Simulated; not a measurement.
# Timings for C2HFMgO: HF and r²SCAN

C2HFMgO (SMILES C#C[O][Mg][F]) has 6 atoms, and is taken here as neutral and with spin multiplicity 3, which need not be its ground state. A run at the r²SCAN-D4/def2-SVP level (79 basis functions) took 12 s, on 2 threads of an Intel Xeon at 2.5 GHz (Skylake/Cascade Lake). Every run below took under a minute.

Neighbour distances include: Mg–F 1.79 Å, Mg–O 2.37 Å, C–O 1.19 Å, C–C 1.25 Å. Single points, computed with an electronic-structure code. Settings: unrestricted. Each one ran with 2 threads of an Intel Xeon at 2.5 GHz (Skylake/Cascade Lake).

| Method | Basis | Energy (hartree) | Wall time | Notes |
| --- | --- | --- | --- | --- |
| r²SCAN-D4 | def2-SVP (79 functions) | −451.48059 | 12 s | no search from other starts |
| HF | STO-3G (30 functions) | −444.19247 | 1.4 s |  |

No ratio is drawn from the two times, since the runs differ in settings. ⟨S²⟩ of the unrestricted determinant reaches 2.27, against 2.00 for a pure spin state.

The r²SCAN-D4/def2-SVP run was launched with `dft run input.yaml --threads 2 --pin off --max-ram 4350MiB --events-out events.jsonl --progress --plain --runs-dir runs`.

Times are wall-clock times, each measured once on a shared host, where other jobs can slow it. The program was a development build of December 2026, and later builds may differ in speed. Unless noted, its times include a search for a lower state from other starts. Results belong to these settings; their convergence is not shown here.
